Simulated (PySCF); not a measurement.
# The cost of calculations on C11H24O2

C11H24O2 (SMILES CCC(C)(CC(C)(CC)OC)OC) has 37 atoms, and is taken here as neutral and with spin multiplicity 1. An NMR calculation at the PBE0/6-31G* level (230 basis functions) took 65 s in PySCF, on 1 thread of an AMD EPYC 7B13 (Zen 3). Every run below took under five minutes.

Neighbour distances: C–O 1.40 to 1.43 Å, C–C 1.52 to 1.55 Å, C–H 1.08 to 1.10 Å. NMR calculation, computed with PySCF 2.14.0 (with in-house routines). Settings: 6-31G* (230 functions); density fitting. PBE0 took 65 s on 1 thread of an AMD EPYC 7B13 (Zen 3). Result: mean C shielding 158.2 ppm, mean H shielding 30.58 ppm, HOMO–LUMO gap 8.84 eV.

Another geometry was used too. Neighbour distances: C–O 1.41 to 1.43 Å, C–C 1.53 to 1.55 Å, C–H 1.09 to 1.10 Å. NMR calculation, computed with PySCF 2.14.0 (with in-house routines). Settings: 6-31G* (230 functions); density fitting. PBE took 2.0 min on 1 thread of an AMD EPYC 7B13 (Zen 3). Result: mean C shielding 152.0 ppm, mean H shielding 30.32 ppm, HOMO–LUMO gap 6.35 eV.

Each time is the wall time of a single run on a host shared with other jobs, which makes it rough. Results belong to these settings; their convergence is not shown here.
